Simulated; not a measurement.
# What PBE and RPA@PBE cost for C6H6F2O4Ti

C6H6F2O4Ti has 19 atoms, and is taken here as neutral and with spin multiplicity 1. A run at the RPA@PBE/def2-SVP level (229 basis functions) finished in 14 s, on 4 threads of an Arm Neoverse V1, building on an earlier run. Every run below took under a minute.

Neighbour distances include: Ti–F 1.76 Å, Ti–O 1.97 to 2.12 Å, C–O 1.26 to 1.28 Å, C–C 1.40 to 1.42 Å. Single points, computed with an electronic-structure code. Settings: no search from other starts. Each one ran with 4 threads of an Arm Neoverse V1.

| Method | Basis | Energy (hartree) | Correlation energy (hartree) | HOMO–LUMO gap (eV) | Dipole (D) | Wall time | Notes |
| --- | --- | --- | --- | --- | --- | --- | --- |
| PBE-D4 | def2-SVP (229 functions) | −1580.94249 | – | 2.74 | – | 6.0 s | started from an earlier run |
| r²SCAN-D4 | def2-TZVP (453 functions) | −1582.50737 | – | 3.03 | 5.60 | 27 s | started from an earlier run; also forces |
| HF | 6-31G (147 functions) | −1577.35486 | – | 10.98 | – | 2.6 s |  |
| B3LYP-D4 | 6-31G (147 functions) | −1582.36496 | – | 4.18 | – | 6.0 s |  |
| PBE0-D4 | def2-SVP (229 functions) | −1580.92881 | – | 4.63 | – | 9.5 s | started from an earlier run |
| MP2 | def2-SVP (229 functions) | −1579.16635 | −2.18530 | – | – | 8.5 s | 17 frozen orbitals; started from an earlier run |
| RPA@PBE | def2-SVP (229 functions) | −1580.11977 | −3.35050 | – | – | 14 s | 17 frozen orbitals; started from an earlier run |

With matching settings and hardware, B3LYP-D4/6-31G took about 2.3 times as long as HF/6-31G. No ratio to HF/6-31G is drawn for PBE0-D4/def2-SVP, MP2/def2-SVP or RPA@PBE/def2-SVP, since the runs differ in settings.

The RPA@PBE/def2-SVP run was launched with `dft run in.yaml --threads 4 --pin off --events-out ev --progress --plain --max-ram 6963MiB`.

Times are wall-clock times, each measured once on a shared host, where other jobs can slow it. The program was a development build of December 2026, and later builds may differ in speed. The results hold for the settings shown, and need not be converged.
